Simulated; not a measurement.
# CHBClGa at 2 levels of theory: results, times and hardware

CHBClGa (SMILES B=[C-][Ga+][Cl]) has 5 atoms, and is taken here as neutral and with spin multiplicity 1. A run at the r²SCAN-D4/def2-SVP level (83 basis functions) needed 0.76 s, on 1 thread of an AMD EPYC 9R45 (Zen 5). Every run below took under ten seconds.

Neighbour distances: Ga–Cl 2.10 Å, Ga–C 1.87 Å, B–C 1.34 Å, B–H 1.14 Å. Single points, run with an electronic-structure code. Each run used 1 thread of an AMD EPYC 9R45 (Zen 5).

| Method | Basis | Energy (hartree) | Wall time | Notes |
| --- | --- | --- | --- | --- |
| r²SCAN-D4 | def2-SVP (83 functions) | −2448.03675 | 0.76 s | no search from other starts |
| HF | STO-3G (38 functions) | −2417.74790 | 0.12 s |  |

No cost ratio is given, since the runs differ in settings.

The r²SCAN-D4/def2-SVP run was launched with `dft run input.yaml --threads 1 --pin off --max-ram 2610MiB --events-out events.jsonl --progress --plain --runs-dir runs`.

Each time is the wall time of a single run on a host shared with other jobs, which makes it rough. The program was a development build of December 2026, and later builds may differ in speed. Unless noted, its times include a search for a lower state from other starts. The results hold for the settings shown, and need not be converged.
